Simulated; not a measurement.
# Timings for SiC64: PBE and HSE06

The system is a supercell of composition SiC64. A run at the HSE06 level (65 atoms, 1×1×1 shifted k mesh) took 20 s, on one NVIDIA H100 GPU and 2 threads of an AMD EPYC 7R13 (Zen 3).

Cell: 65 atoms, edges of 7.108 Å, angles of 90°, 5.52 Å³ per atom. Single point with forces, populations and analysis of states, computed with an electronic-structure code. Settings: plane waves to 420 eV with PAW; a 1×1×1 shifted k mesh; no spin polarisation; symmetry off. HSE06 took 20 s on one NVIDIA H100 GPU and 2 threads of an AMD EPYC 7R13 (Zen 3). Result: largest force 0.354 eV/Å.

At one k point in this cell, the results of HSE06 may be off.

Another structure of this composition, at the start: 65 atoms, edges of 8.774 Å, angles of 68.1°, 8.61 Å³ per atom. Relaxation of the atoms, computed with an electronic-structure code. Further output: populations. Settings: plane waves to 420 eV with PAW; a 3×3×3 k mesh; spin-polarised. PBE took 32 min on 4 threads of an Arm Neoverse V1. Result: no gap.

The HSE06 run was launched with `dft run in.yaml --threads 2 --pin off --max-ram 30400MiB --runs-dir r --events-out ev --progress --plain --backend cuda --devices 0, --max-vram 18GiB`.

Each time is the wall time of a single run on a shared host, where other jobs can slow it. Other jobs may have used the GPU too. The program was a development build of December 2026, and later builds may differ in speed. With spin, its times can include a search for a lower state. The 1×1×1 mesh is coarse, and a denser one would cost more. Some runs may not have reached the lowest state. The results hold for the settings shown, and need not be converged.
